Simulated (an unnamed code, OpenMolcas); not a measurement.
# NH3O: B97-2 and PBE0

NH3O has 5 atoms, and is taken here with a charge of −1 and with spin multiplicity 2. A run at the PBE0/def2-TZVPD level (104 basis functions) finished in 2.9 s in the unnamed code, on 1 thread of an Arm Neoverse V2.

Neighbour distances: N–O 1.42 Å, O–H 0.96 Å, N–H 1.02 Å. Single point with forces, run with OpenMolcas 26.06. Settings: def2-TZVP (80 functions); unrestricted; B97-2. Result: energy −131.61531 hartree.

The highest filled level lies above zero in at least one run, where the extra charge is then held only by the finite basis.

Another geometry was used too. Neighbour distances: N–O 1.45 Å, O–H 0.97 Å, N–H 1.02 Å. Single point, run with the unnamed code. Settings: def2-TZVPD (104 functions); unrestricted; no search from other starts. PBE0 took 2.9 s on 1 thread of an Arm Neoverse V2. Result: energy −131.57423 hartree.

The PBE0/def2-TZVPD run was launched with `dft run input.yaml --threads 1 --pin off --max-ram 2610MiB --events-out events.jsonl --progress --plain --runs-dir runs`.

Times are wall-clock times, each measured once on a host shared with other jobs, which makes it rough. The unnamed code was a development build of December 2026, and later builds may differ in speed. The results hold for the settings shown, and need not be converged.
